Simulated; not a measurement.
# The cost of calculations on Au6Ag

Au6Ag has 7 atoms, and is taken here with a charge of −1 and with spin multiplicity 1. A run at the RPA@PBE/def2-TZVPD level (298 basis functions) needed 44 s, on 4 threads of an Arm Neoverse V1, building on an earlier run. Every run below took under a minute.

Neighbour distances: Au–Au 2.69 to 3.28 Å, Au–Ag 2.73 to 2.79 Å. Single points, run with an electronic-structure code. Settings: def2-TZVPD (298 functions); no search from other starts; core potential; started from an earlier run. Each run used 4 threads of an Arm Neoverse V1.

| Method | Energy (hartree) | Correlation energy (hartree) | HOMO–LUMO gap (eV) | Wall time | Notes |
| --- | --- | --- | --- | --- | --- |
| PBE-D4 | −962.04788 | – | 1.54 | 12 s | also forces |
| r²SCAN-D4 | −962.16553 | – | 1.68 | 28 s |  |
| PBE0-D4 | −961.71517 | – | 2.72 | 22 s |  |
| r²SCAN0-D4 | −961.73161 | – | 2.82 | 37 s |  |
| r²SCANh-D4 | −961.99011 | – | 2.14 | 35 s |  |
| MP2 | −958.36811 | −3.32990 | – | 27 s | no frozen orbitals |
| RPA@PBE | −958.95621 | −4.09442 | – | 44 s | no frozen orbitals |

No ratio to PBE-D4 is drawn for the higher levels, since the runs differ in settings.

The RPA@PBE run was launched with `dft run in.yaml --threads 4 --pin off --events-out ev --progress --plain --max-ram 4787MiB`.

Each time is the wall time of a single run on a host shared with other jobs, which makes it rough. The times of the program are those of a development build of December 2026. The results hold for the settings shown, and need not be converged.
